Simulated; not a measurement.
# Ga3As3 at 5 levels of theory: results, times and hardware

Ga3As3 has 6 atoms, and is taken here with a charge of +1 and with spin multiplicity 2. A run at the MP2/def2-SVP level (192 basis functions) needed 25 s, on 4 threads of an Arm Neoverse V2, building on an earlier run. Every run below took under a minute.

Neighbour distances: As–As 2.38 to 2.42 Å, Ga–As 2.58 to 3.00 Å. Single points, run with an electronic-structure code. Settings: def2-SVP (192 functions); unrestricted; no search from other starts; started from an earlier run. Each run used 4 threads of an Arm Neoverse V2.

| Method | Energy (hartree) | Correlation energy (hartree) | Wall time | Notes |
| --- | --- | --- | --- | --- |
| LDA | −12461.61907 | – | 4.0 s |  |
| PBE-D4 | −12478.68163 | – | 8.0 s | also forces |
| r²SCAN-D4 | −12480.48755 | – | 23 s |  |
| PBE0-D4 | −12478.96345 | – | 24 s |  |
| MP2 | −12471.90297 | −1.25993 | 25 s | 54 frozen orbitals |

No ratio to PBE-D4 is drawn for r²SCAN-D4, PBE0-D4 or MP2, since the runs differ in settings. ⟨S²⟩ of the unrestricted determinant reaches 1.39, against 0.75 for a pure spin state.

The MP2 run was launched with `dft run in.yaml --threads 4 --pin off --events-out ev --progress --plain --max-ram 4787MiB`.

Each time is the wall time of a single run on a shared host, where other jobs can slow it. The times of the program are those of a development build of December 2026. The results hold for the settings shown, and need not be converged.
